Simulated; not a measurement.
# How long does r²SCAN take for ZnPHSeS?

ZnPHSeS has 5 atoms, and is taken here as neutral and with spin multiplicity 1. A run at the r²SCAN-D4/def2-SVP level (104 basis functions) needed 2.8 s, on 2 threads of an Arm Neoverse V1. Every run below took under ten seconds.

Neighbour distances: P–Se 2.30 Å, Zn–P 2.54 Å, P–S 1.94 Å, Se–H 1.44 Å. Single points, computed with an electronic-structure code. Each one ran with 2 threads of an Arm Neoverse V1.

| Method | Basis | Energy (hartree) | Wall time | Notes |
| --- | --- | --- | --- | --- |
| r²SCAN-D4 | def2-SVP (104 functions) | −4920.25889 | 2.8 s | no search from other starts |
| HF | STO-3G (55 functions) | −4861.40511 | 4.8 s |  |

No cost ratio is given, since the runs differ in settings.

The r²SCAN-D4/def2-SVP run was launched with `dft run input.yaml --threads 2 --pin off --max-ram 4350MiB --events-out events.jsonl --progress --plain --runs-dir runs`.

Times are wall-clock times, each measured once on a host shared with other jobs, which makes it rough. The times of the program are those of a development build of December 2026. Unless noted, its times include a search for a lower state from other starts. Results belong to these settings; their convergence is not shown here.
